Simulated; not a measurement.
# Ba4S4: results and run times by method

Ba4S4 has 8 atoms, and is taken here as neutral and with spin multiplicity 1. A run at the RPA@PBE/def2-TZVP level (308 basis functions) took 17 s, on 4 threads of an Arm Neoverse V2, building on an earlier run. Every run below took under a minute.

Neighbour distances: Ba–Ba 4.23 Å, Ba–S 2.96 Å. Single points, run with an electronic-structure code. Settings: def2-TZVP (308 functions); no search from other starts; core potential; started from an earlier run. Hardware for each run: 4 threads of an Arm Neoverse V2.

| Method | Energy (hartree) | Correlation energy (hartree) | HOMO–LUMO gap (eV) | Wall time | Notes |
| --- | --- | --- | --- | --- | --- |
| PBE-D4 | −1694.76429 | – | 2.86 | 8.5 s | also forces |
| r²SCAN-D4 | −1695.30991 | – | 3.50 | 17 s |  |
| HSE06-D4 | −1694.77895 | – | 3.62 | 12 s |  |
| LC-ωPBE | −1694.97026 | – | 7.63 | 10 s |  |
| PBE0-D4 | −1694.81260 | – | 4.28 | 13 s |  |
| MP2 | −1692.58221 | −1.39024 | – | 8.5 s | 20 frozen orbitals |
| RPA@PBE | −1693.32181 | −2.22529 | – | 17 s | 20 frozen orbitals |

No ratio to PBE-D4 is drawn for the higher levels, since the runs differ in settings.

The RPA@PBE run was launched with `dft run in.yaml --threads 4 --pin off --events-out ev --progress --plain --max-ram 6963MiB`.

Each time is the wall time of a single run on a host shared with other jobs, which makes it rough. The times of the program are those of a development build of December 2026. The results hold for the settings shown, and need not be converged.
